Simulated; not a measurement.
# C2HBF3 at 3 levels of theory: results, times and hardware

C2HBF3 (SMILES FC=C=[B-](F)F) has 7 atoms, and is taken here with a charge of −1 and with spin multiplicity 1. A run at the CCSD(T)/def2-SVPD level (137 basis functions) finished in 41 s, on 2 threads of an Arm Neoverse V1. Every run below took under a minute.

Neighbour distances include: C–F 1.43 Å, B–F 1.38 Å, C–C 1.29 Å, B–C 1.44 Å. Single points, run with an electronic-structure code. Hardware for each run: 2 threads of an Arm Neoverse V1.
- MP2 (def2-TZVPPD, 248 functions; 6 frozen orbitals): 8.4 s; energy −400.74821 hartree, correlation energy −1.17213 hartree
- CCSD(T) (def2-SVPD, 137 functions; 6 frozen orbitals): 41 s; energy −400.09686 hartree, correlation energy −0.99203 hartree

No ratio is drawn from the two times, since the runs differ in settings.

Another geometry was used too. Neighbour distances include: C–F 1.48 Å, B–F 1.39 Å, C–C 1.28 Å, B–C 1.43 Å. Single point, computed with an electronic-structure code. Settings: def2-SVPD (137 functions); no search from other starts. r²SCAN-D4 took 2.5 s on 2 threads of an Arm Neoverse V1. Result: energy −400.83435 hartree.

The CCSD(T)/def2-SVPD run was launched with `dft run input.yaml --threads 2 --pin off --max-ram 4350MiB --events-out events.jsonl --progress --plain --runs-dir runs`.

Times are wall-clock times, each measured once on a host shared with other jobs, which makes it rough. The program was a development build of December 2026, and later builds may differ in speed. Unless noted, its times include a search for a lower state from other starts. Results belong to these settings; their convergence is not shown here.
